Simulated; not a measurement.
# CH6AlB at 8 levels of theory: results, times and hardware

CH6AlB has 9 atoms, and is taken here with a charge of +1 and with spin multiplicity 2. A run at the CCSD(T)/def2-TZVPP level (188 basis functions) took 3.1 min, on 2 threads of an AMD EPYC 9R45 (Zen 5). Every run below took under five minutes.

Neighbour distances include: Al–B 2.13 Å, B–C 1.56 Å, Al–H 1.60 Å, C–H 1.09 to 1.11 Å. Single points, run with an electronic-structure code. Settings: unrestricted. Each one ran with 2 threads of an AMD EPYC 9R45 (Zen 5).

| Method | Basis | Energy (hartree) | Correlation energy (hartree) | Wall time | Notes |
| --- | --- | --- | --- | --- | --- |
| PBE-D4 | def2-TZVPP (188 functions) | −308.39330 | – | 2.0 s |  |
| r²SCAN-D4 | def2-TZVPP (188 functions) | −308.56197 | – | 3.4 s |  |
| B3LYP-D4 | def2-TZVPP (188 functions) | −308.67676 | – | 2.7 s |  |
| PBE0-D4 | def2-TZVPP (188 functions) | −308.42908 | – | 2.4 s |  |
| ωB97M-V | def2-TZVPP (188 functions) | −308.55633 | – | 7.5 s |  |
| B2PLYP | def2-TZVPP (188 functions) | −308.44155 | – | 6.0 s | 7 frozen orbitals |
| MP2 | def2-QZVPP (364 functions) | −307.99507 | −0.35044 | 12 s | 7 frozen orbitals |
| CCSD(T) | def2-TZVPP (188 functions) | −308.02329 | −0.38957 | 3.1 min | 7 frozen orbitals |

No ratio to PBE-D4/def2-TZVPP is drawn for the higher levels, because of different settings or searches for a lower state.

The CCSD(T)/def2-TZVPP run was launched with `dft run in.yaml --threads 2 --pin off --events-out ev --progress --plain --max-ram 4352MiB`.

Each time is the wall time of a single run on a host shared with other jobs, which makes it rough. The program was a development build of December 2026, and later builds may differ in speed. Unless noted, its times include a search for a lower state from other starts. The results hold for the settings shown, and need not be converged.
